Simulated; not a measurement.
# Timings for Rb2H3: PBE, CCSD(T) and more

Rb2H3 has 5 atoms, and is taken here with a charge of −1 and with spin multiplicity 1. A run at the CCSD(T)/def2-TZVPD level (93 basis functions) needed 3.5 s, on 4 threads of an Arm Neoverse V1, building on an earlier run.

Neighbour distances: Rb–Rb 4.27 Å, Rb–H 2.62 to 3.10 Å, H–H 0.75 Å. Single points, run with an electronic-structure code. Settings: def2-TZVPD (93 functions); core potential. Each run used 4 threads of an Arm Neoverse V1.

| Method | Energy (hartree) | Correlation energy (hartree) | HOMO–LUMO gap (eV) | Wall time | Notes |
| --- | --- | --- | --- | --- | --- |
| PBE-D4 | −49.94246 | – | 0.15 | 1.1 s | no search from other starts; started from an earlier run |
| r²SCAN-D4 | −49.96488 | – | 0.20 | 2.2 s | no search from other starts; started from an earlier run |
| PBE0-D4 | −49.93963 | – | 0.67 | 1.9 s |  |
| CCSD(T) | −49.52721 | −0.25160 | – | 3.5 s | no frozen orbitals; no search from other starts; started from an earlier run |

No ratio to PBE-D4 is drawn for r²SCAN-D4, PBE0-D4 or CCSD(T), because of different settings or a start from an earlier run. The highest filled level lies above zero in at least one run, where the extra charge is then held only by the finite basis.

The CCSD(T) run was launched with `dft run in.yaml --threads 4 --pin off --events-out ev --progress --plain --max-ram 3916MiB`.

Times are wall-clock times, each measured once on a shared host, where other jobs can slow it. The times of the program are those of a development build of December 2026. Unless noted, its times include a search for a lower state from other starts. Results belong to these settings; their convergence is not shown here.
